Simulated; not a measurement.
# What HF and r²SCAN cost for Si2PH

Si2PH (SMILES [SiH][Si]#P) has 4 atoms, and is taken here as neutral and with spin multiplicity 3, which need not be its ground state. A run at the r²SCAN-D4/def2-SVP level (59 basis functions) needed 1.6 s, on 1 thread of an Intel Xeon 6975P-C (Granite Rapids). Every run below took under ten seconds.

Neighbour distances: Si–P 2.04 Å, Si–Si 2.19 Å, Si–H 1.49 Å. Single points, computed with an electronic-structure code. Settings: unrestricted. Each one ran with 1 thread of an Intel Xeon 6975P-C (Granite Rapids).

| Method | Basis | Energy (hartree) | Wall time | Notes |
| --- | --- | --- | --- | --- |
| r²SCAN-D4 | def2-SVP (59 functions) | −920.44721 | 1.6 s | no search from other starts |
| HF | STO-3G (28 functions) | −908.53622 | 0.40 s |  |

No ratio is drawn from the two times, since the runs differ in settings. ⟨S²⟩ of the unrestricted determinant reaches 3.25, against 2.00 for a pure spin state.

The r²SCAN-D4/def2-SVP run was launched with `dft run input.yaml --threads 1 --pin off --max-ram 2610MiB --events-out events.jsonl --progress --plain --runs-dir runs`.

Times are wall-clock times, each measured once on a host shared with other jobs, which makes it rough. The program was a development build of December 2026, and later builds may differ in speed. Unless noted, its times include a search for a lower state from other starts. Results belong to these settings; their convergence is not shown here.
